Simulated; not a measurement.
# CH3BrGe: results and run times by method

CH3BrGe (SMILES [CH2]=[GeH][Br]) has 6 atoms, and is taken here as neutral and with spin multiplicity 1. A run at the CCSD(T)/def2-TZVP level (145 basis functions) finished in 30 s, on 1 thread of an Arm Neoverse V1. Every run below took under a minute.

Neighbour distances: Ge–Br 2.30 Å, Ge–C 1.77 Å, Ge–H 1.52 Å, C–H 1.09 Å. Single points, computed with an electronic-structure code. Hardware for each run: 1 thread of an Arm Neoverse V1.
- PBE0 (def2-TZVPD, 175 functions; also forces): 13 s; energy −4690.45727 hartree, HOMO–LUMO gap 5.21 eV, dipole 1.35 D
- CCSD(T) (def2-TZVP, 145 functions; 19 frozen orbitals): 30 s; energy −4688.12336 hartree, correlation energy −0.73339 hartree

No ratio is drawn from the two times, since the runs differ in settings.

Another geometry was used too. Neighbour distances: Ge–Br 2.29 Å, Ge–C 1.83 Å, Ge–H 1.53 Å, C–H 1.08 Å. Single point, run with an electronic-structure code. Settings: def2-SVP (93 functions); no search from other starts. r²SCAN-D4 took 2.9 s on 1 thread of an Arm Neoverse V1. Result: energy −4690.40340 hartree.

The CCSD(T)/def2-TZVP run was launched with `dft run input.yaml --threads 1 --pin off --max-ram 2610MiB --events-out events.jsonl --progress --plain --runs-dir runs`.

Each time is the wall time of a single run on a shared host, where other jobs can slow it. The program was a development build of December 2026, and later builds may differ in speed. Unless noted, its times include a search for a lower state from other starts. Results belong to these settings; their convergence is not shown here.
